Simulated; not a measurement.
# How long does CCSD(T) take for CHFS2Si?

CHFS2Si (SMILES F[SiH]1SC1=S) has 6 atoms, and is taken here as neutral and with spin multiplicity 1. A run at the CCSD(T)/def2-TZVPP level (202 basis functions) took 66 s, on 2 threads of an Intel Xeon Platinum 8259CL (Cascade Lake).

Neighbour distances include: Si–S 2.09 Å, Si–F 1.58 Å, C–S 1.60 to 1.80 Å, Si–C 1.81 Å. Single points, run with an electronic-structure code. Hardware for each run: 2 threads of an Intel Xeon Platinum 8259CL (Cascade Lake).

| Method | Basis | Energy (hartree) | Correlation energy (hartree) | HOMO–LUMO gap (eV) | Dipole (D) | Wall time | Notes |
| --- | --- | --- | --- | --- | --- | --- | --- |
| LDA | def2-TZVPP (202 functions) | −1219.70596 | – | 1.78 | – | 1.8 s |  |
| revPBE-D4 | def2-TZVPP (202 functions) | −1224.34299 | – | 1.85 | – | 2.6 s |  |
| B97M-V | def2-TZVPP (202 functions) | −1224.25977 | – | 2.18 | – | 9.5 s |  |
| r²SCAN-D4 | def2-TZVPP (202 functions) | −1224.43146 | – | 2.08 | 2.26 | 6.0 s | also forces |
| HSE06-D4 | def2-TZVPP (202 functions) | −1224.00647 | – | 2.97 | – | 5.0 s |  |
| PBE0-D4 | def2-TZVPP (202 functions) | −1224.03328 | – | 3.74 | – | 4.5 s |  |
| r²SCAN0-D4 | def2-TZVPP (202 functions) | −1224.39311 | – | 3.90 | – | 7.0 s |  |
| B2PLYP | def2-TZVPP (202 functions) | −1224.11238 | – | – | – | 8.5 s | 17 frozen orbitals |
| MP2 | def2-QZVPP (354 functions) | −1222.97816 | −0.93096 | – | – | 23 s | 17 frozen orbitals |
| RPA@PBE | def2-TZVPP (202 functions) | −1223.30604 | −1.36698 | – | – | 5.5 s | 17 frozen orbitals |
| CCSD(T) | def2-TZVPP (202 functions) | −1222.93977 | −0.93016 | – | – | 66 s | 17 frozen orbitals |

At the same numerical settings on the same kind of machine, B2PLYP/def2-TZVPP took about 4.9 times as long as LDA/def2-TZVPP, RPA@PBE/def2-TZVPP about 3.1 times and CCSD(T)/def2-TZVPP about 38 times. No ratio to LDA/def2-TZVPP is drawn for r²SCAN-D4/def2-TZVPP or MP2/def2-QZVPP, since the runs differ in settings.

The CCSD(T)/def2-TZVPP run was launched with `dft run in.yaml --threads 2 --pin off --events-out ev --progress --plain --max-ram 4352MiB`.

Each time is the wall time of a single run on a host shared with other jobs, which makes it rough. The times of the program are those of a development build of December 2026. Unless noted, its times include a search for a lower state from other starts. The results hold for the settings shown, and need not be converged.
